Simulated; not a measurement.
What PBE and CCSD(T) cost for CH4F2Ge

CH4F2Ge (SMILES [CH3][GeH]([F])[F]) has 8 atoms, and is taken here as neutral and with spin multiplicity 3, which need not be its ground state. A run at the CCSD(T)/def2-SVP level (94 basis functions) finished in 5.1 min, on 1 thread of an Arm Neoverse V2.

Neighbour distances: Ge–F 1.73 Å, Ge–C 1.92 Å, Ge–H 1.53 Å, C–H 1.09 Å. Single points, run with an electronic-structure code. Settings: def2-SVP (94 functions); unrestricted. Hardware for each run: 1 thread of an Arm Neoverse V2.

Method   Energy (hartree)  Correlation energy (hartree)  Wall time  Notes
PBE      −2315.99284       –                             24 s
SVWN5    −2311.75508       –                             14 s
r²SCAN   −2316.43048       –                             2.6 min
HF       −2313.74297       –                             50 s
B3LYP    −2316.58753       –                             26 s
BHLYP    −2316.39854       –                             32 s
PBE0     −2316.03356       –                             40 s
MP2      −2314.48528       −0.74231                      49 s       12 frozen orbitals
CCSD(T)  −2314.53031       −0.78734                      5.1 min    12 frozen orbitals

No ratio to PBE is drawn for the higher levels, because of different settings or searches for a lower state. MP2 gives 94 % of the correlation energy of CCSD(T). The T1 diagnostic reaches 0.052, so coupled cluster is less dependable here than usual.

The CCSD(T) run was launched with:
    dft run job.yaml --threads 1 --pin off --max-ram 2610MiB --events-out events.jsonl --progress --plain --runs-dir runs

Times are wall-clock times, each measured once on a shared host, where other jobs can slow it. The times of the program are those of a development build of December 2026. Unless noted, its times include a search for a lower state from other starts. The results hold for the settings shown, and need not be converged.
